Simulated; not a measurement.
# The cost of calculations on C3H5O

C3H5O (SMILES [CH2+]CC=O) has 9 atoms, and is taken here with a charge of +1 and with spin multiplicity 1. A geometry optimisation at the PBE0-D4/def2-TZVP level (154 basis functions) needed 58 s, on 2 threads of an Arm Neoverse V1. Every run below took under a minute.

Neighbour distances at the start: C–O 1.15 Å, C–C 1.39 to 1.66 Å, C–H 1.08 to 1.10 Å. Geometry optimisation, run with an electronic-structure code. Settings: def2-TZVP (154 functions). PBE0-D4 took 58 s on 2 threads of an Arm Neoverse V1. Result: energy −192.02535 hartree.

Neighbour distances at the start: C–O 1.12 Å, C–C 1.38 to 1.56 Å, C–H 1.09 to 1.10 Å. Geometry optimisation, run with an electronic-structure code. Settings: def2-SVP (81 functions). PBE-D4 took 31 s on 1 thread of an Intel Xeon 6975P-C (Granite Rapids). Result: energy −191.80476 hartree.

The PBE0-D4/def2-TZVP run was launched with `dft run in.yaml --threads 2 --pin off --events-out ev --progress --plain --max-ram 4352MiB`.

Times are wall-clock times, each measured once on a host shared with other jobs, which makes it rough. The program was a development build of December 2026, and later builds may differ in speed. Unless noted, its times include a search for a lower state from other starts. Results belong to these settings; their convergence is not shown here.
